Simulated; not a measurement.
How long does RPA@PBE take for C23H30?

C23H30 (SMILES c1cc2ccc1CCCCCCc1ccc(cc1)CCCCC2) has 53 atoms, and is taken here as neutral and with spin multiplicity 1. A run at the RPA@PBE/def2-SVP level (472 basis functions) needed 6.5 s, on one NVIDIA H100 GPU and 4 threads of an AMD EPYC 7R13 (Zen 3), building on an earlier run. Every run below took under ten seconds.

Neighbour distances: C–C 1.40 to 1.54 Å, C–H 1.10 to 1.11 Å. Single points, computed with an electronic-structure code. Each one ran with one NVIDIA H100 GPU and 4 threads of an AMD EPYC 7R13 (Zen 3).

Method     Basis                        Energy (hartree)  Correlation energy (hartree)  HOMO–LUMO gap (eV)  Dipole (D)  Wall time  Notes
PBE        def2-mTZVPP (587 functions)  −893.58687        –                             –                   –           3.2 s      density fitting
r²SCAN-D4  def2-TZVP (893 functions)    −894.32892        –                             4.82                0.19        7.0 s      no search from other starts; density fitting; started from an earlier run; also forces
HF         6-31G (267 functions)        −888.10800        –                             12.12               –           2.3 s      no search from other starts
B3LYP-D4   6-31G (267 functions)        −894.43862        –                             6.22                –           3.5 s      no search from other starts
PBE0-D4    def2-SVP (472 functions)     −892.89924        –                             6.44                –           3.1 s      no search from other starts; density fitting; started from an earlier run
MP2        def2-SVP (472 functions)     −890.95520        −3.14613                      –                   –           4.4 s      23 frozen orbitals; no search from other starts; started from an earlier run
RPA@PBE    def2-SVP (472 functions)     −892.68826        −5.03530                      –                   –           6.5 s      23 frozen orbitals; no search from other starts; started from an earlier run

No ratio to PBE/def2-mTZVPP is drawn for the higher levels, since the runs differ in settings.

The RPA@PBE/def2-SVP run was launched with:
    dft run in.yaml --threads 4 --pin off --events-out ev --progress --plain --max-ram 46080MiB --backend cuda --devices 0, --max-vram 37GiB

Each time is the wall time of a single run on a host shared with other jobs, which makes it rough. Other jobs may have used the GPU too. The times of the program are those of a development build of December 2026. Unless noted, its times include a search for a lower state from other starts. The results hold for the settings shown, and need not be converged.
